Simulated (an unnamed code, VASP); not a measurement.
# How long does HSE06 take for KI?

The system is a crystal of composition KI. A run at the HSE06 level (2 atoms, 4×4×4 k mesh) needed 4.5 min in the unnamed code, on 1 thread of an Arm Neoverse V2.

Cell: 2 atoms, space group Pm-3m, edges of 4.236, 4.236 and 4.238 Å, angles of 90°, 38.02 Å³ per atom. Single points, computed with the unnamed code. Settings: no spin polarisation. Hardware for each run: 1 thread of an Arm Neoverse V2.

| Method | Basis | k mesh | Gap (eV) | Pressure (GPa) | Wall time | Notes |
| --- | --- | --- | --- | --- | --- | --- |
| PBE-D3(BJ) | PAW, 420 eV | 6×6×6 | 3.43 | 0.0 | 16 s | also forces, stress, bands on a path, DOS, Bader charges, populations and fields on a grid |
| r²SCAN | PAW, 500 eV | 6×6×6 | 4.15 | – | 8.6 s | started from an earlier run; also analysis of states |
| HSE06 | PAW, 420 eV | 4×4×4 | 4.42 | 0.9 | 4.5 min | also forces, stress, bands on a path, DOS, populations and fields on a grid |

No ratio to PBE-D3(BJ) is drawn for r²SCAN or HSE06, since the runs differ in settings.

The cell is the same as above. Single points with forces and stress, run with VASP 6.6.1. Settings: plane waves to 520 eV with PAW (I, K_sv); no spin polarisation.

| Method | k mesh | Gap (eV) | Pressure (GPa) | Hardware |
| --- | --- | --- | --- | --- |
| PBE-D3(BJ) | 6×6×6 | 3.43 | 0.0 | 1 MPI rank, AMD EPYC 9R45 (Zen 5) |
| r²SCAN | 6×6×6 | 4.15 | 0.6 | 1 MPI rank, Intel Xeon 6975P-C (Granite Rapids) |
| HSE06 | 4×4×4 | 4.40 | 0.9 | 1 MPI rank, Intel Xeon 6975P-C (Granite Rapids) |

From PBE-D3(BJ) to r²SCAN the gap goes from 3.43 to 4.15 eV.

The HSE06 (unnamed code) run was launched with `dft run input.yaml --threads 1 --pin off --max-ram 2048MiB --backend cpu --events-out ev --progress --plain --runs-dir out`.

Each time is the wall time of a single run on a shared host, where other jobs can slow it. The unnamed code was a development build of December 2026, and later builds may differ in speed. Gaps are read on the k mesh, which can miss the band edges. Results belong to these settings; their convergence is not shown here.
